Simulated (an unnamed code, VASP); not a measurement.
# TaSbTe4: results and run times by method

The system is a crystal of composition TaSbTe4. A relaxation of cell and atoms at the r²SCAN+rVV10 level (6 atoms, 6×6×4 k mesh) needed 52 min in VASP, with 1 MPI rank on an AMD EPYC (Zen 5).

Starting cell: 6 atoms, space group P4/mmm, edges of 4.891, 4.891 and 7.169 Å, angles of 90°, 28.58 Å³ per atom. Relaxation of cell and atoms, computed with VASP 6.6.1. Settings: plane waves to 550 eV with PAW (Sb, Ta_pv, Te); a 6×6×4 k mesh; no spin polarisation. r²SCAN+rVV10 took 52 min with 1 MPI rank on an AMD EPYC (Zen 5). Result: relaxed volume 29.32 Å³/atom, no gap.

The time of r²SCAN+rVV10 includes a first relaxation with PBE, which took 5.8 min.

Starting cell: 6 atoms, space group P4/mmm, edges of 5.287, 5.287 and 7.608 Å, angles of 90°, 35.44 Å³ per atom. Relaxation of cell and atoms, computed with the unnamed code. Settings: plane waves to 420 eV with PAW; a 4×4×4 k mesh; no spin polarisation. PBEsol result: relaxed volume 28.58 Å³/atom, no gap.

Each step of the r²SCAN+rVV10 run was launched with `mpirun -np 1 vasp_std > vasp.out`.

Times are wall-clock times, each measured once on a host shared with other jobs, which makes it rough. Results belong to these settings; their convergence is not shown here.
